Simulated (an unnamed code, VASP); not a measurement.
# How long does HSE06 take for Be5ZnTe5Se?

The system is an interface cell of composition Be5ZnTe5Se. A run at the HSE06 level (12 atoms, 4×4×1 k mesh) finished in 14 s in the unnamed code, on one NVIDIA GB300 GPU and 8 threads of an Arm Neoverse V2.

Cell: 12 atoms, edges of 3.983, 3.983 and 16.764 Å, angles of 90°. Single points with forces, populations and analysis of states, run with the unnamed code. Settings: a 4×4×1 k mesh; no spin polarisation. Each run used one NVIDIA GB300 GPU and 8 threads of an Arm Neoverse V2.

| Method | Basis | Gap (eV) | Largest force (eV/Å) | Wall time |
| --- | --- | --- | --- | --- |
| r²SCAN | PAW, 500 eV | 2.20 | 0.016 | 3.1 s |
| HSE06 | PAW, 420 eV | 2.54 | 0.170 | 14 s |

No cost ratio is given, since the runs differ in settings.

The cell is the same as above. Single points with forces and stress, run with VASP 6.6.1. Settings: no spin polarisation.

| Method | Basis | k mesh | Gap (eV) | Largest force (eV/Å) | Hardware | Notes |
| --- | --- | --- | --- | --- | --- | --- |
| PBEsol | PAW (Be, Se, Te, Zn), 520 eV | 6×6×1 | 1.72 | 0.015 | 1 MPI rank, AMD EPYC (Zen 5) |  |
| r²SCAN | PAW (Be, Se, Te, Zn), 580 eV | 4×4×1 | 2.20 | 0.028 | 1 MPI rank, AMD EPYC (Zen 5) |  |
| HSE06 | PAW (Be, Se, Te, Zn), 520 eV | 4×4×1 | 2.53 | 0.168 | 4 MPI ranks, Intel Xeon Platinum 8375C (Ice Lake) | PRECFOCK = Fast |

The HSE06 (unnamed code) run was launched with `dft run in.yaml --threads 8 --pin off --max-ram 76000MiB --runs-dir r --events-out ev --progress --plain --backend cuda --devices 0,`.

Each time is the wall time of a single run on a shared host, where other jobs can slow it. Other jobs may have used the GPU too. The unnamed code was a development build of December 2026, and later builds may differ in speed. Gaps lie between the cell's highest filled and lowest empty level on the k mesh. Results belong to these settings; their convergence is not shown here.
